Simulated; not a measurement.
# AlPH4: results and run times by method

AlPH4 has 6 atoms, and is taken here as neutral and with spin multiplicity 5, which need not be its ground state. A run at the CCSDT(Q)/cc-pVDZ level (56 basis functions) finished in 3.8 min, on 1 thread of an Arm Neoverse V2.

Neighbour distances: Al–P 2.44 Å, P–H 1.41 to 1.42 Å, Al–H 1.60 to 1.67 Å. Single points, run with an electronic-structure code. Each one ran with 1 thread of an Arm Neoverse V2.

| Method | Basis | Energy (hartree) | Correlation energy (hartree) | Wall time | Notes |
| --- | --- | --- | --- | --- | --- |
| PBE | cc-pVDZ (56 functions) | −585.54314 | – | 11 s | unrestricted |
| revPBE | cc-pVDZ (56 functions) | −585.73482 | – | 9.0 s | unrestricted |
| r²SCAN | cc-pVDZ (56 functions) | −585.79493 | – | 22 s | unrestricted |
| HF | cc-pVDZ (56 functions) | −584.67047 | – | 3.2 s | unrestricted |
| B3LYP | cc-pVDZ (56 functions) | −585.88171 | – | 6.5 s | unrestricted |
| PBE0 | cc-pVDZ (56 functions) | −585.59687 | – | 11 s | unrestricted |
| ωB97M-V | cc-pVDZ (56 functions) | −585.76250 | – | 16 s | unrestricted |
| B2PLYP | cc-pVDZ (56 functions) | −585.56937 | – | 12 s | 10 frozen orbitals; unrestricted |
| RPA@PBE | cc-pVDZ (56 functions) | −585.02321 | −0.38617 | 14 s | 10 frozen orbitals; unrestricted |
| CCSD(T) | cc-pVDZ (56 functions) | −584.88343 | −0.21297 | 17 s | 10 frozen orbitals; unrestricted |
| CCSDT(Q) | cc-pVDZ (56 functions) | −584.88607 | −0.21560 | 3.8 min | 10 frozen orbitals; unrestricted |
| full CI | STO-3G (22 functions) | −577.83435 | – | 2.8 s | 10 frozen orbitals; restricted open-shell |

No ratio to PBE/cc-pVDZ is drawn for the higher levels, because of different settings or searches for a lower state. CCSDT(Q)/cc-pVDZ lies 2.64 millihartree below CCSD(T)/cc-pVDZ. The T1 diagnostic reaches 0.071, so coupled cluster is less dependable here than usual.

The CCSDT(Q)/cc-pVDZ run was launched with `dft run in.yaml --threads 1 --pin off --events-out ev --progress --plain --max-ram 2393MiB`.

Each time is the wall time of a single run on a host shared with other jobs, which makes it rough. The times of the program are those of a development build of December 2026. Unless noted, its times include a search for a lower state from other starts. The results hold for the settings shown, and need not be converged.
